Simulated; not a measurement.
# C2H3OSi: results and run times by method

C2H3OSi has 7 atoms, and is taken here with a charge of −1 and with spin multiplicity 1. A run at the CCSD(T)/def2-TZVPPD level (213 basis functions) finished in 89 s, on 2 threads of an Arm Neoverse V1. Every run below took under five minutes.

Neighbour distances: Si–O 1.65 Å, C–O 1.36 Å, C–C 1.24 Å, Si–H 1.49 to 1.51 Å. Single points, computed with an electronic-structure code. Settings: def2-TZVPPD (213 functions). Hardware for each run: 2 threads of an Arm Neoverse V1.

| Method | Energy (hartree) | Correlation energy (hartree) | HOMO–LUMO gap (eV) | Wall time | Notes |
| --- | --- | --- | --- | --- | --- |
| PBE-D4 | −442.40478 | – | – | 2.6 s |  |
| r²SCAN-D4 | −442.62014 | – | – | 5.5 s |  |
| B3LYP-D4 | −442.76791 | – | – | 4.3 s |  |
| PBE0-D4 | −442.43098 | – | 4.27 | 3.9 s |  |
| ωB97M-V | −442.66025 | – | – | 12 s |  |
| CCSD(T) | −441.98987 | −0.72986 | – | 89 s | 8 frozen orbitals |

At the same numerical settings on the same kind of machine, r²SCAN-D4 took about 2.2 times as long as PBE-D4, ωB97M-V about 4.7 times and CCSD(T) about 35 times.

The CCSD(T) run was launched with `dft run in.yaml --threads 2 --pin off --events-out ev --progress --plain --max-ram 4352MiB`.

Times are wall-clock times, each measured once on a host shared with other jobs, which makes it rough. The times of the program are those of a development build of December 2026. Unless noted, its times include a search for a lower state from other starts. Results belong to these settings; their convergence is not shown here.
